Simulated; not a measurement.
# Si2N2H7 at 2 levels of theory: results, times and hardware

Si2N2H7 (SMILES N[SiH2][NH+]=[SiH2]) has 11 atoms, and is taken here with a charge of +1 and with spin multiplicity 1. A run at the r²SCAN-D4/def2-SVP level (99 basis functions) took 1.8 s, on 2 threads of an Intel Xeon Platinum 8259CL (Cascade Lake).

Neighbour distances: Si–N 1.66 to 1.85 Å, Si–H 1.45 to 1.46 Å, N–H 1.01 Å. Single points, run with an electronic-structure code. Hardware for each run: 2 threads of an Intel Xeon Platinum 8259CL (Cascade Lake).

| Method | Basis | Energy (hartree) | HOMO–LUMO gap (eV) | Wall time | Notes |
| --- | --- | --- | --- | --- | --- |
| r²SCAN-D4 | def2-SVP (99 functions) | −692.09822 | 2.65 | 1.8 s | no search from other starts |
| HF | STO-3G (35 functions) | −682.64267 | – | 0.22 s |  |

No ratio is drawn from the two times, since the runs differ in settings.

The r²SCAN-D4/def2-SVP run was launched with `dft run input.yaml --threads 2 --pin off --max-ram 4350MiB --events-out events.jsonl --progress --plain --runs-dir runs`.

Each time is the wall time of a single run on a shared host, where other jobs can slow it. The program was a development build of December 2026, and later builds may differ in speed. Unless noted, its times include a search for a lower state from other starts. The results hold for the settings shown, and need not be converged.
